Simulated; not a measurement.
# GeNH5Se: results and run times by method

GeNH5Se (SMILES [GeH3][NH][SeH]) has 8 atoms, and is taken here as neutral and with spin multiplicity 1. A run at the CCSD(T)/def2-TZVP level (157 basis functions) took 87 s, on 2 threads of an Intel Xeon at 2.5 GHz (Skylake/Cascade Lake). Every run below took under five minutes.

Neighbour distances include: N–Se 1.87 Å, Ge–N 1.84 Å, Se–H 1.46 Å, Ge–H 1.49 to 1.50 Å. Single points, computed with an electronic-structure code. Each one ran with 2 threads of an Intel Xeon at 2.5 GHz (Skylake/Cascade Lake).
- r²SCAN-D4 (def2-SVP, 103 functions; no search from other starts): 3.9 s; energy −4535.64636 hartree
- HF (STO-3G, 46 functions): 1.3 s; energy −4481.95942 hartree

No cost ratio is given, since the runs differ in settings.

Another geometry was used too. Neighbour distances include: N–Se 1.83 Å, Ge–N 1.84 Å, Se–H 1.48 Å, Ge–H 1.54 Å. Single point, run with an electronic-structure code. Settings: def2-TZVP (157 functions). CCSD(T) (19 frozen orbitals) took 87 s on 2 threads of an Intel Xeon at 2.5 GHz (Skylake/Cascade Lake). Result: energy −4533.36339 hartree, correlation energy −0.78990 hartree.

The CCSD(T)/def2-TZVP run was launched with `dft run input.yaml --threads 2 --pin off --max-ram 4350MiB --events-out events.jsonl --progress --plain --runs-dir runs`.

Times are wall-clock times, each measured once on a host shared with other jobs, which makes it rough. The times of the program are those of a development build of December 2026. Unless noted, its times include a search for a lower state from other starts. Results belong to these settings; their convergence is not shown here.
